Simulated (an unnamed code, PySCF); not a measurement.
# Timings for C6H7N: BLYP, CCSD(T) and more

C6H7N (SMILES Cc1ccccn1) has 14 atoms, and is taken here as neutral and with spin multiplicity 1. A run at the CCSD(T)/def2-TZVPP level (315 basis functions) took 12 s in the unnamed code, on one NVIDIA H100 GPU and 2 threads of an AMD EPYC 7R13 (Zen 3).

Neighbour distances: C–N 1.33 Å, C–C 1.38 to 1.50 Å, C–H 1.08 to 1.09 Å. Single points, run with the unnamed code. Hardware for each run: one NVIDIA H100 GPU and 2 threads of an AMD EPYC 7R13 (Zen 3).

| Method | Basis | Energy (hartree) | Correlation energy (hartree) | HOMO–LUMO gap (eV) | Dipole (D) | Wall time | Notes |
| --- | --- | --- | --- | --- | --- | --- | --- |
| BLYP-D4 | def2-TZVPP (315 functions) | −287.61778 | – | 4.12 | – | 4.0 s |  |
| revPBE-D4 | def2-TZVPP (315 functions) | −287.67103 | – | 4.11 | – | 4.8 s |  |
| B97M-V | def2-TZVPP (315 functions) | −287.71538 | – | 4.83 | – | 7.0 s |  |
| r²SCAN-D4 | def2-TZVPP (315 functions) | −287.54374 | – | 4.55 | 1.79 | 5.5 s | also forces |
| HSE06-D4 | def2-TZVPP (315 functions) | −287.35748 | – | 5.77 | – | 5.5 s |  |
| PBE0-D4 | def2-TZVPP (315 functions) | −287.37446 | – | 6.55 | – | 3.5 s |  |
| ωB97X-V | def2-TZVPP (315 functions) | −287.62348 | – | 10.85 | – | 7.5 s |  |
| PBE-QIDH | def2-TZVPP (315 functions) | −287.31570 | – | – | – | 6.5 s | 7 frozen orbitals |
| MP2 | def2-QZVPP (609 functions) | −287.08120 | −1.22909 | – | – | 7.5 s | 7 frozen orbitals |
| RPA@PBE | def2-TZVPP (315 functions) | −287.61380 | −1.83533 | – | – | 4.2 s | 7 frozen orbitals |
| CCSD(T) | def2-TZVPP (315 functions) | −287.08356 | −1.24366 | – | – | 12 s | 7 frozen orbitals |

No ratio to BLYP-D4/def2-TZVPP is drawn for the higher levels, because of different settings or a GPU on a shared host. A busy host probably lengthened the runs of revPBE-D4/def2-TZVPP and B97M-V/def2-TZVPP.

Neighbour distances: C–N 1.33 Å, C–C 1.38 to 1.50 Å, C–H 1.08 to 1.09 Å. NMR calculations, computed with PySCF 2.14.0 (with in-house routines). Settings: pcSseg-2 (350 functions); density fitting. Each one ran with 1 thread of an Arm Neoverse V1.

| Method | Mean C shielding (ppm) | Mean H shielding (ppm) | HOMO–LUMO gap (eV) |
| --- | --- | --- | --- |
| KT3 | 66.0 | 26.20 | 4.41 |
| B97-2 | 60.5 | 26.06 | 6.29 |

The CCSD(T)/def2-TZVPP run was launched with `dft run in.yaml --threads 2 --pin off --events-out ev --progress --plain --max-ram 22528MiB --backend cuda --devices 0, --max-vram 18GiB`.

Each time is the wall time of a single run on a host shared with other jobs, which makes it rough. Other jobs may have used the GPU too. The times of the unnamed code are those of a development build of December 2026. Unless noted, its times include a search for a lower state from other starts. The results hold for the settings shown, and need not be converged.
